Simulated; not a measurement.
# The cost of calculations on Ag3Sb

The system is a crystal of composition Ag3Sb. A run at the HSE06 level (8 atoms, 4×4×4 k mesh) finished in 90 s, on 8 threads of an Intel Xeon Platinum 8259CL (Cascade Lake).

Cell: 8 atoms, space group Pmmn, edges of 4.816, 5.912 and 5.239 Å, angles of 90°, 18.64 Å³ per atom. Single points with forces and stress, run with an electronic-structure code. Settings: no spin polarisation.
- PBEsol (plane waves to 420 eV with PAW (an earlier set); 12×10×10 mesh): 52 s on 4 threads of an Arm Neoverse V2; no gap, pressure 0.0 GPa, largest force 0.010 eV/Å
- r²SCAN (plane waves to 500 eV with PAW (an earlier set); 8×6×8 mesh): 49 s on 4 threads of an Arm Neoverse V2; no gap, pressure 4.1 GPa, largest force 0.130 eV/Å
- HSE06 (plane waves to 420 eV with PAW (an earlier set); 4×4×4 mesh): 90 s on 8 threads of an Intel Xeon Platinum 8259CL (Cascade Lake); no gap, pressure 4.7 GPa, largest force 0.107 eV/Å

No ratio to PBEsol is drawn for r²SCAN or HSE06, since the runs differ in hardware or settings.

Starting cell: 8 atoms, space group Pmmn, edges of 4.850, 5.990 and 5.240 Å, angles of 90°, 19.03 Å³ per atom. Relaxations of cell and atoms, run with an electronic-structure code. Settings: a 6×5×6 k mesh; no spin polarisation. Each one ran with 2 threads of an AMD EPYC 9R45 (Zen 5).
- PBE (plane waves to 420 eV with PAW (an earlier set)): 45 s; relaxed volume 19.93 Å³/atom, no gap
- r²SCAN (plane waves to 500 eV with PAW (an earlier set)): 2.2 min; relaxed volume 19.49 Å³/atom, no gap

No ratio is drawn from the two times, since the runs differ in settings.

The HSE06 run was launched with `dft run input.yaml --threads 8 --pin off --max-ram 22528MiB --backend cpu --events-out ev --progress --plain --runs-dir out`.

Each time is the wall time of a single run on a host shared with other jobs, which makes it rough. The program was a development build of December 2026, and later builds may differ in speed. Results belong to these settings; their convergence is not shown here.
